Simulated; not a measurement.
CH3OSi2 at 6 levels of theory: results, times and hardware

CH3OSi2 has 7 atoms, and is taken here with a charge of +1 and with spin multiplicity 1. A run at the CCSD(T)/def2-TZVPP level (188 basis functions) needed 44 s, on 2 threads of an Arm Neoverse V1. Every run below took under a minute.

Neighbour distances: Si–O 1.60 Å, Si–C 1.77 to 2.11 Å, O–H 0.96 Å, C–H 1.10 Å. Single points, computed with an electronic-structure code. Settings: def2-TZVPP (188 functions). Hardware for each run: 2 threads of an Arm Neoverse V1.

Method     Energy (hartree)  Correlation energy (hartree)  HOMO–LUMO gap (eV)  Wall time  Notes
PBE-D4     −693.45095        –                             –                   2.4 s
r²SCAN-D4  −693.74813        –                             –                   4.7 s
B3LYP-D4   −693.92329        –                             –                   3.0 s
PBE0-D4    −693.49816        –                             3.55                3.2 s
ωB97M-V    −693.80233        –                             –                   10 s
CCSD(T)    −692.76038        −0.64400                      –                   44 s       12 frozen orbitals

At the same numerical settings on the same kind of machine, r²SCAN-D4 took about 2.0 times as long as PBE-D4, ωB97M-V about 4.2 times and CCSD(T) about 18 times.

The CCSD(T) run was launched with:
    dft run in.yaml --threads 2 --pin off --events-out ev --progress --plain --max-ram 4352MiB

Times are wall-clock times, each measured once on a host shared with other jobs, which makes it rough. The times of the program are those of a development build of December 2026. Unless noted, its times include a search for a lower state from other starts. The results hold for the settings shown, and need not be converged.
